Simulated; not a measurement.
# PbS: results and run times by method

The system is a crystal of composition PbS. A run at the G₀W₀@r²SCAN level (4 atoms, 4×4×1 k mesh) took 11 min, on 2 threads of an Arm Neoverse V2.

Cell: 4 atoms, space group C2/m, edges of 4.193, 4.193 and 22.259 Å, angles of 93.8°, 93.8° and 90°, 97.39 Å³ per atom. Single points, run with an electronic-structure code. Settings: no spin polarisation.

| Method | Basis | k mesh | Gap (eV) | Pressure (GPa) | Largest force (eV/Å) | Wall time | Hardware | Notes |
| --- | --- | --- | --- | --- | --- | --- | --- | --- |
| PBE | PAW, 420 eV | 6×6×2 | 2.00 | 0.4 | 0.209 | 11 s | 2 threads, Arm Neoverse V2 | also forces, stress and bands on a path |
| r²SCAN | PAW, 500 eV | 6×6×2 | 2.33 | 0.2 | 0.043 | 29 s | 2 threads, Arm Neoverse V2 | also forces, stress and bands on a path |
| HSE06 | PAW, 420 eV | 4×4×1 | 2.69 | 0.1 | 0.050 | 2.2 min | 4 threads, Arm Neoverse N1 | also forces and stress |
| PBE0 | PAW, 420 eV | 4×4×2 | 3.35 | 0.1 | 0.062 | 13 min | 2 threads, Arm Neoverse V1 | also forces, stress, bands on a path and fields on a grid |
| G₀W₀@r²SCAN | PAW, 500 eV | 4×4×1 | 3.04 | – | – | 11 min | 2 threads, Arm Neoverse V2 | 632 empty bands; screening to 80 eV; contour deformation |

No ratio to PBE is drawn for the higher levels, since the runs differ in hardware or settings. The 3.04 eV of G₀W₀@r²SCAN is a quasiparticle gap; its starting point has 2.40 eV.

Starting cell: 4 atoms, space group C2/m, edges of 4.203, 4.203 and 22.267 Å, angles of 93.8°, 93.8° and 90°, 97.93 Å³ per atom. Relaxations of cell and atoms, computed with an electronic-structure code. Settings: a 6×6×2 k mesh; no spin polarisation. Hardware for each run: 2 threads of an Arm Neoverse V1.

| Method | Basis | Relaxed volume (Å³/atom) | Gap (eV) | Wall time |
| --- | --- | --- | --- | --- |
| PBE-D4 | PAW, 420 eV | 93.71 | 2.18 | 3.0 min |
| r²SCAN+rVV10 | PAW, 500 eV | 97.39 | 2.29 | 3.2 min |

No ratio is drawn from the two times, since the runs differ in settings.

The G₀W₀@r²SCAN run was launched with `dft run input.yaml --threads 2 --pin off --max-ram 3686MiB --backend cpu --events-out ev --progress --plain --runs-dir out`.

Each time is the wall time of a single run on a shared host, where other jobs can slow it. The times of the program are those of a development build of December 2026. Gaps are read on the k mesh, which can miss the band edges. Results belong to these settings; their convergence is not shown here.
